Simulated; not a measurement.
# The cost of calculations on Ge2Te2

Ge2Te2 has 4 atoms, and is taken here as neutral and with spin multiplicity 1. A run at the CCSD(T)/def2-SVP level (116 basis functions) took 15 s, on 4 threads of an Arm Neoverse V2, building on an earlier run. Every run below took under a minute.

Neighbour distances: Ge–Te 2.40 to 3.20 Å. Single points, computed with an electronic-structure code. Settings: no search from other starts; core potential; started from an earlier run. Each one ran with 4 threads of an Arm Neoverse V2.
- PBE-D4 (def2-TZVP, 196 functions; also forces): 2.4 s; energy −4689.51082 hartree, HOMO–LUMO gap 1.48 eV, dipole 3.55 D
- r²SCAN-D4 (def2-TZVP, 196 functions): 4.5 s; energy −4690.31871 hartree, HOMO–LUMO gap 1.63 eV
- HSE06-D4 (def2-TZVP, 196 functions): 4.3 s; energy −4689.63086 hartree, HOMO–LUMO gap 2.04 eV
- PBE0-D4 (def2-TZVP, 196 functions): 4.3 s; energy −4689.63135 hartree, HOMO–LUMO gap 2.74 eV
- ωB97M-V (def2-TZVP, 196 functions): 12 s; energy −4689.83697 hartree, HOMO–LUMO gap 6.12 eV
- CCSD(T) (def2-SVP, 116 functions; 26 frozen orbitals): 15 s; energy −4684.94411 hartree, correlation energy −0.69290 hartree

No ratio to PBE-D4/def2-TZVP is drawn for the higher levels, since the runs differ in settings.

The CCSD(T)/def2-SVP run was launched with `dft run in.yaml --threads 4 --pin off --events-out ev --progress --plain --max-ram 4787MiB`.

Times are wall-clock times, each measured once on a shared host, where other jobs can slow it. The times of the program are those of a development build of December 2026. Results belong to these settings; their convergence is not shown here.
